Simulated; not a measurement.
# C2HBO at 6 levels of theory: results, times and hardware

C2HBO has 5 atoms, and is taken here as neutral and with spin multiplicity 1. A run at the CCSD(T)/def2-TZVPP level (138 basis functions) finished in 11 s, on 2 threads of an Intel Xeon Platinum 8223CL. Every run below took under a minute.

Neighbour distances: C–O 1.15 Å, C–C 1.32 Å, B–C 1.52 Å, C–H 1.09 Å. Single points, computed with an electronic-structure code. Settings: def2-TZVPP (138 functions). Hardware for each run: 2 threads of an Intel Xeon Platinum 8223CL.
- PBE-D4: 0.90 s; energy −176.60815 hartree
- r²SCAN-D4: 1.6 s; energy −176.71815 hartree
- B3LYP-D4: 1.2 s; energy −176.82899 hartree
- PBE0-D4: 1.1 s; energy −176.60664 hartree, HOMO–LUMO gap 4.24 eV
- ωB97M-V: 3.3 s; energy −176.76405 hartree
- CCSD(T) (4 frozen orbitals): 11 s; energy −176.45113 hartree, correlation energy −0.64198 hartree

At the same numerical settings on the same kind of machine, ωB97M-V took about 2.0 times as long as r²SCAN-D4, and CCSD(T) about 6.4 times.

The CCSD(T) run was launched with `dft run in.yaml --threads 2 --pin off --events-out ev --progress --plain --max-ram 4352MiB`.

Times are wall-clock times, each measured once on a host shared with other jobs, which makes it rough. The program was a development build of December 2026, and later builds may differ in speed. Unless noted, its times include a search for a lower state from other starts. The results hold for the settings shown, and need not be converged.
